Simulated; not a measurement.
# HfZr2S6: results and run times by method

The system is a crystal of composition HfZr2S6. A run at the r²SCAN level (9 atoms, 6×6×6 k mesh) needed 6.4 min, on 1 thread of an Intel Xeon Platinum 8259CL (Cascade Lake).

Cell: 9 atoms, space group R-3, edges of 7.708 Å, angles of 48.8°, 26.40 Å³ per atom. Single points, run with an electronic-structure code. Settings: a 6×6×6 k mesh; no spin polarisation. Hardware for each run: 1 thread of an Intel Xeon Platinum 8259CL (Cascade Lake).
- PBE (plane waves to 420 eV with PAW; started from an earlier run; also analysis of states): 33 s; gap 1.16 eV
- PBEsol (plane waves to 420 eV with PAW; also forces, stress, bands on a path, DOS, Bader charges, populations and fields on a grid): 4.9 min; gap 1.08 eV, pressure −2.6 GPa, largest force 0.263 eV/Å
- r²SCAN (plane waves to 500 eV with PAW; also forces, stress, bands on a path, DOS, Bader charges, populations and fields on a grid): 6.4 min; gap 1.49 eV, pressure −0.6 GPa, largest force 0.117 eV/Å

No ratio to PBE is drawn for r²SCAN, since the runs differ in settings.

The r²SCAN run was launched with `dft run input.yaml --threads 1 --pin off --max-ram 2560MiB --backend cpu --events-out ev --progress --plain --runs-dir out`.

Each time is the wall time of a single run on a host shared with other jobs, which makes it rough. The program was a development build of December 2026, and later builds may differ in speed. Gaps are read on the k mesh, which can miss the band edges. The results hold for the settings shown, and need not be converged.
